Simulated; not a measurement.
# What PBE and r²SCAN cost for CrCo3

The system is a crystal of composition CrCo3. A relaxation of cell and atoms at the r²SCAN level (4 atoms, 14×14×14 k mesh) took 8.9 min, on 1 thread of an Arm Neoverse V1.

Starting cell: 4 atoms, space group Pm-3m, edges of 3.540 Å, angles of 90°, 11.09 Å³ per atom. Relaxations of cell and atoms, computed with an electronic-structure code.
- PBE (plane waves to 420 eV with PAW; 6×6×6 mesh; no spin polarisation): 12 s on 1 thread of an Intel Xeon Platinum 8488C (Sapphire Rapids); relaxed volume 10.53 Å³/atom, no gap
- PBEsol (plane waves to 420 eV with PAW; 8×8×8 mesh; spin-polarised): 40 s on 2 threads of an Arm Neoverse V1; relaxed volume 10.24 Å³/atom, no gap, net moment 0.47 μB
- r²SCAN (plane waves to 500 eV with PAW; 14×14×14 mesh; spin-polarised; also populations): 8.9 min on 1 thread of an Arm Neoverse V1; relaxed volume 11.08 Å³/atom, no gap, net moment 0.81 μB

No ratio to PBE is drawn for r²SCAN, since the runs differ in hardware and settings.

The r²SCAN run was launched with `dft run input.yaml --threads 1 --pin off --max-ram 3072MiB --backend cpu --events-out ev --progress --plain --runs-dir out`.

Each time is the wall time of a single run on a shared host, where other jobs can slow it. The times of the program are those of a development build of December 2026. With spin, its times can include a search for a lower state. Some runs may not have reached the lowest state. The results hold for the settings shown, and need not be converged.
